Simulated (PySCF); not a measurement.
The cost of calculations on PmN3H6

PmN3H6 has 10 atoms, and is taken here as neutral and with spin multiplicity 1. A run at the B3LYP level (105 basis functions) took 9.4 s in PySCF, on 2 threads of an Intel Xeon Platinum 8259CL (Cascade Lake), building on an earlier run.

Neighbour distances: Pm–N 2.27 Å, N–H 1.02 Å. Single points with forces, computed with PySCF 2.14.0. Settings: Pm lcecp-1-SVP with ECP50, N def2-SVP, H def2-SVP (105 functions); density fitting; 4 f electrons in the core, outside the multiplicity; started from an earlier run. Hardware for each run: 2 threads of an Intel Xeon Platinum 8259CL (Cascade Lake).

Method  Energy (hartree)  HOMO–LUMO gap (eV)  Wall time
HF      −200.43703        9.27                4.8 s
B3LYP   −201.91690        3.14                9.4 s

No ratio is drawn from the two times, because of a start from an earlier run.

The B3LYP run was launched with:
    OMP_NUM_THREADS=2 python run.py

Times are wall-clock times, each measured once on a host shared with other jobs, which makes it rough. Results belong to these settings; their convergence is not shown here.
